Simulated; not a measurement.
# What r²SCAN and CCSD(T) cost for C8H4S

C8H4S (SMILES C#Cc1cscc1C#C) has 13 atoms, and is taken here as neutral and with spin multiplicity 1. A run at the CCSD(T)/def2-SVP level (150 basis functions) finished in 2.3 min, on 2 threads of an AMD EPYC (Zen 3). Every run below took under five minutes.

Neighbour distances: C–S 1.72 Å, C–C 1.22 to 1.45 Å, C–H 1.07 to 1.09 Å. Single points, run with an electronic-structure code. Hardware for each run: 2 threads of an AMD EPYC (Zen 3).

| Method | Basis | Energy (hartree) | Correlation energy (hartree) | Wall time | Notes |
| --- | --- | --- | --- | --- | --- |
| MP2 | def2-TZVPP (346 functions) | −704.17312 | −1.39845 | 54 s | 13 frozen orbitals |
| CCSD(T) | def2-SVP (150 functions) | −703.53954 | −1.24432 | 2.3 min | 13 frozen orbitals |

No ratio is drawn from the two times, since the runs differ in settings.

Another geometry was used too. Neighbour distances: C–S 1.72 Å, C–C 1.20 to 1.44 Å, C–H 1.05 to 1.07 Å. Single point, run with an electronic-structure code. Settings: def2-SVP (150 functions); no search from other starts. r²SCAN-D4 took 5.7 s on 2 threads of an AMD EPYC (Zen 3). Result: energy −704.74059 hartree, HOMO–LUMO gap 4.22 eV.

The CCSD(T)/def2-SVP run was launched with `dft run input.yaml --threads 2 --pin off --max-ram 5220MiB --events-out events.jsonl --progress --plain --runs-dir runs`.

Times are wall-clock times, each measured once on a host shared with other jobs, which makes it rough. The times of the program are those of a development build of December 2026. Unless noted, its times include a search for a lower state from other starts. Results belong to these settings; their convergence is not shown here.
